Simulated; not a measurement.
# Timings for RbAu4In2: PBE and r²SCAN

The system is a crystal of composition RbAu4In2. A relaxation of cell and atoms at the r²SCAN level (14 atoms, 5×5×5 k mesh) needed 9.0 min, on 2 threads of an Arm Neoverse N1, building on an earlier run.

Starting cell: 14 atoms, space group I4/mcm, edges of 7.529 Å, angles of 107.7°, 107.7° and 113°, 23.41 Å³ per atom. Relaxation of cell and atoms, run with an electronic-structure code. Further output: DOS, Bader charges, populations and fields on a grid. Settings: plane waves to 500 eV with PAW; a 5×5×5 k mesh; no spin polarisation; started from an earlier run. r²SCAN took 9.0 min on 2 threads of an Arm Neoverse N1. Result: relaxed volume 23.68 Å³/atom, no gap.

Starting cell: 14 atoms, space group I4/mcm, edges of 7.565 Å, angles of 107.8°, 107.8° and 112.9°, 23.75 Å³ per atom. Relaxation of cell and atoms, computed with an electronic-structure code. Settings: plane waves to 420 eV with PAW; a 6×6×6 k mesh; no spin polarisation. PBE took 5.7 min on 1 thread of an Intel Xeon 6975P-C (Granite Rapids). Result: relaxed volume 24.83 Å³/atom, no gap.

The r²SCAN run was launched with `dft run input.yaml --threads 2 --pin off --max-ram 3584MiB --backend cpu --events-out ev --progress --plain --runs-dir out`.

Times are wall-clock times, each measured once on a host shared with other jobs, which makes it rough. The times of the program are those of a development build of December 2026. The results hold for the settings shown, and need not be converged.
